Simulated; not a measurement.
# C15H12: results and run times by method

C15H12 has 27 atoms, and is taken here with a charge of −1 and with spin multiplicity 2. A run at the PBE0-D4/def2-SVP level (270 basis functions) needed 58 s, on 4 threads of an Intel Xeon at 2.5 GHz, building on an earlier run. Every run below took under a minute.

Neighbour distances: C–C 1.40 to 1.51 Å, C–H 1.10 to 1.11 Å. Single points, computed with an electronic-structure code. Settings: def2-SVP (270 functions); unrestricted; no search from other starts; started from an earlier run. Each run used 4 threads of an Intel Xeon at 2.5 GHz.
- PBE-D4: 24 s; energy −577.74829 hartree
- PBE0-D4: 58 s; energy −577.80063 hartree

No cost ratio is given, because of a start from an earlier run. The highest filled level lies above zero in at least one run, where the extra charge is then held only by the finite basis.

The PBE0-D4 run was launched with `dft run in.yaml --threads 4 --pin off --events-out ev --progress --plain --max-ram 6963MiB`.

Each time is the wall time of a single run on a host shared with other jobs, which makes it rough. The times of the program are those of a development build of December 2026. Results belong to these settings; their convergence is not shown here.
